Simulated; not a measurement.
# The cost of calculations on MgFeRh2

The system is a crystal of composition MgFeRh2. A relaxation of cell and atoms at the r²SCAN level (4 atoms, 14×14×14 k mesh) needed 2.7 min, on 1 thread of an Intel Xeon 6975P-C (Granite Rapids). Every run below took under five minutes.

Starting cell: 4 atoms, space group Fm-3m, edges of 4.311 Å, angles of 60°, 14.17 Å³ per atom. Relaxation of cell and atoms, run with an electronic-structure code. Further output: populations. Settings: plane waves to 500 eV with PAW; a 14×14×14 k mesh; spin-polarised. r²SCAN took 2.7 min on 1 thread of an Intel Xeon 6975P-C (Granite Rapids). Result: relaxed volume 13.87 Å³/atom, no gap, net moment 4.39 μB.

Starting cell: 4 atoms, space group Fm-3m, edges of 4.282 Å, angles of 60°, 13.88 Å³ per atom. Relaxation of cell and atoms, computed with an electronic-structure code. Further output: populations. Settings: plane waves to 420 eV with PAW; a 6×6×6 k mesh; spin-polarised. PBE took 15 s on 1 thread of an Arm Neoverse V2. Result: relaxed volume 14.17 Å³/atom, no gap, net moment 4.18 μB.

The r²SCAN run was launched with `dft run input.yaml --threads 1 --pin off --max-ram 2560MiB --backend cpu --events-out ev --progress --plain --runs-dir out`.

Times are wall-clock times, each measured once on a shared host, where other jobs can slow it. The times of the program are those of a development build of December 2026. With spin, its times can include a search for a lower state. Some runs may not have reached the lowest state. Results belong to these settings; their convergence is not shown here.
